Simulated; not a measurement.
# What PBE and CCSD(T) cost for PtF2

PtF2 has 3 atoms, and is taken here as neutral and with spin multiplicity 1. A run at the CCSD(T)/def2-TZVPP level (118 basis functions) took 6.0 s, on 4 threads of an Intel Xeon Platinum 8559C (Emerald Rapids), building on an earlier run. Every run below took under ten seconds.

Neighbour distances: Pt–F 1.85 Å. Single points, computed with an electronic-structure code. Settings: core potential. Each run used 4 threads of an Intel Xeon Platinum 8559C (Emerald Rapids).

| Method | Basis | Energy (hartree) | Correlation energy (hartree) | HOMO–LUMO gap (eV) | Dipole (D) | Wall time | Notes |
| --- | --- | --- | --- | --- | --- | --- | --- |
| LDA | def2-TZVP (102 functions) | −317.62598 | – | – | – | 0.30 s | no search from other starts; started from an earlier run |
| PBE-D4 | def2-TZVP (102 functions) | −318.92506 | – | 0.04 | – | 0.50 s | no search from other starts; started from an earlier run |
| r²SCAN-D4 | def2-TZVP (102 functions) | −319.02817 | – | 0.44 | 1.51 | 1.1 s | no search from other starts; started from an earlier run; also forces |
| HF | def2-TZVP (102 functions) | −317.30958 | – | 11.50 | – | 0.50 s | no search from other starts; started from an earlier run |
| PBE0-D4 | def2-TZVP (102 functions) | −318.84954 | – | 2.77 | – | 1.0 s | started from an earlier run |
| r²SCANh-D4 | def2-TZVP (102 functions) | −318.98384 | – | 1.56 | – | 0.95 s | no search from other starts; started from an earlier run |
| ωB97X-V | def2-TZVP (102 functions) | −318.94068 | – | 7.69 | – | 3.9 s | no search from other starts; started from an earlier run |
| PBE-QIDH | def2-SVPD (81 functions) | −318.32597 | – | – | – | 1.6 s | 2 frozen orbitals; no search from other starts; also forces |
| MP2 | def2-TZVP (102 functions) | −318.23249 | −0.92290 | – | – | 0.70 s | 2 frozen orbitals; no search from other starts; started from an earlier run |
| RPA@PBE | def2-TZVP (102 functions) | −318.58555 | −1.35778 | – | – | 2.1 s | 2 frozen orbitals; no search from other starts; started from an earlier run |
| CCSD(T) | def2-TZVPP (118 functions) | −318.41546 | −1.09854 | – | – | 6.0 s | 2 frozen orbitals; no search from other starts; started from an earlier run |

No ratio to PBE-D4/def2-TZVP is drawn for the higher levels, because of different settings or a start from an earlier run.

The CCSD(T)/def2-TZVPP run was launched with `dft run in.yaml --threads 4 --pin off --events-out ev --progress --plain --max-ram 3916MiB`.

Each time is the wall time of a single run on a shared host, where other jobs can slow it. The program was a development build of December 2026, and later builds may differ in speed. Unless noted, its times include a search for a lower state from other starts. The results hold for the settings shown, and need not be converged.
